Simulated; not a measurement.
# The cost of calculations on BSiNH2ClF

BSiNH2ClF (SMILES FB(Cl)N=[SiH2]) has 7 atoms, and is taken here as neutral and with spin multiplicity 1. A run at the r²SCAN-D4/def2-SVP level (88 basis functions) needed 2.2 s, on 1 thread of an Arm Neoverse V2. Every run below took under ten seconds.

Neighbour distances include: B–Cl 1.75 Å, Si–N 1.62 Å, B–F 1.33 Å, B–N 1.38 Å. Single points, run with an electronic-structure code. Hardware for each run: 1 thread of an Arm Neoverse V2.

| Method | Basis | Energy (hartree) | Wall time | Notes |
| --- | --- | --- | --- | --- |
| r²SCAN-D4 | def2-SVP (88 functions) | −929.92381 | 2.2 s | no search from other starts |
| HF | STO-3G (35 functions) | −917.56230 | 0.18 s |  |

No cost ratio is given, since the runs differ in settings.

The r²SCAN-D4/def2-SVP run was launched with `dft run input.yaml --threads 1 --pin off --max-ram 2610MiB --events-out events.jsonl --progress --plain --runs-dir runs`.

Each time is the wall time of a single run on a host shared with other jobs, which makes it rough. The times of the program are those of a development build of December 2026. Unless noted, its times include a search for a lower state from other starts. The results hold for the settings shown, and need not be converged.
